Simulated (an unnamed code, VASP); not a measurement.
Timings for HfSi: PBE, HSE06 and more

The system is a crystal of composition HfSi. A run at the HSE06 level (8 atoms, 4×6×4 k mesh) took 92 s in the unnamed code, on 8 threads of an Arm Neoverse V1.

Cell: 8 atoms, space group Pnma, edges of 6.822, 3.760 and 5.202 Å, angles of 90°, 16.68 Å³ per atom. Single points with forces and stress, computed with the unnamed code. Settings: no spin polarisation.

Method  Basis                         k mesh   Gap (eV)  Pressure (GPa)  Largest force (eV/Å)  Wall time  Hardware
PBEsol  PAW (an earlier set), 420 eV  8×14×10  none      0.0             0.025                 46 s       4 threads, Arm Neoverse V1
r²SCAN  PAW (an earlier set), 500 eV  6×10×8   none      2.5             0.099                 55 s       4 threads, Arm Neoverse V1
HSE06   PAW (an earlier set), 420 eV  4×6×4    none      3.0             0.085                 92 s       8 threads, Arm Neoverse V1

No ratio to PBEsol is drawn for r²SCAN or HSE06, since the runs differ in hardware or settings.

Starting cell: 8 atoms, space group Pnma, edges of 6.889, 3.772 and 5.223 Å, angles of 90°, 16.97 Å³ per atom. Relaxations of cell and atoms, run with VASP 6.6.1. Settings: plane waves to 600 eV with PAW (Hf_pv, Si); no spin polarisation.

Method  k mesh  Relaxed volume (Å³/atom)  Gap (eV)
PBE     7×12×9  17.15                     none
r²SCAN  4×4×4   16.87                     none

The HSE06 run was launched with:
    dft run input.yaml --threads 8 --pin off --max-ram 22528MiB --backend cpu --events-out ev --progress --plain --runs-dir out

Each time is the wall time of a single run on a host shared with other jobs, which makes it rough. The unnamed code was a development build of December 2026, and later builds may differ in speed. Results belong to these settings; their convergence is not shown here.
